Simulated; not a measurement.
Ni4Al: results and run times by method

Ni4Al has 5 atoms, and is taken here with a charge of −1 and with spin multiplicity 1. A run at the MP2/def2-TZVPD level (235 basis functions) needed 3.8 min, on 4 threads of an Arm Neoverse V1, building on an earlier run. Every run below took under five minutes.

Neighbour distances: Ni–Ni 2.21 to 2.23 Å, Ni–Al 2.21 to 2.31 Å. Single points, computed with an electronic-structure code. Settings: no search from other starts. Each run used 4 threads of an Arm Neoverse V1.

Method     Basis                       Energy (hartree)  Correlation energy (hartree)  HOMO–LUMO gap (eV)  Wall time  Notes
LDA        def2-TZVPD (235 functions)  −6264.33001       –                             –                   11 s       started from an earlier run
PBE-D4     def2-TZVPD (235 functions)  −6274.85693       –                             –                   22 s       started from an earlier run; also forces
r²SCAN-D4  def2-TZVPD (235 functions)  −6275.75457       –                             –                   58 s       started from an earlier run
HF         STO-3G (81 functions)       −6198.83092       –                             6.77                9.5 s
HSE06-D4   def2-TZVPD (235 functions)  −6274.63935       –                             0.61                26 s       started from an earlier run
LC-ωPBE    def2-TZVPD (235 functions)  −6274.80428       –                             4.93                35 s       started from an earlier run
PBE0-D4    def2-TZVPD (235 functions)  −6274.66038       –                             1.34                60 s       started from an earlier run
MP2        def2-TZVPD (235 functions)  −6271.79413       −3.12929                      –                   3.8 min    25 frozen orbitals; started from an earlier run

No ratio to PBE-D4/def2-TZVPD is drawn for the higher levels, since the runs differ in settings. The highest filled level lies above zero in at least one run, where the extra charge is then held only by the finite basis.

The MP2/def2-TZVPD run was launched with:
    dft run in.yaml --threads 4 --pin off --events-out ev --progress --plain --max-ram 4787MiB

Times are wall-clock times, each measured once on a host shared with other jobs, which makes it rough. The program was a development build of December 2026, and later builds may differ in speed. The results hold for the settings shown, and need not be converged.
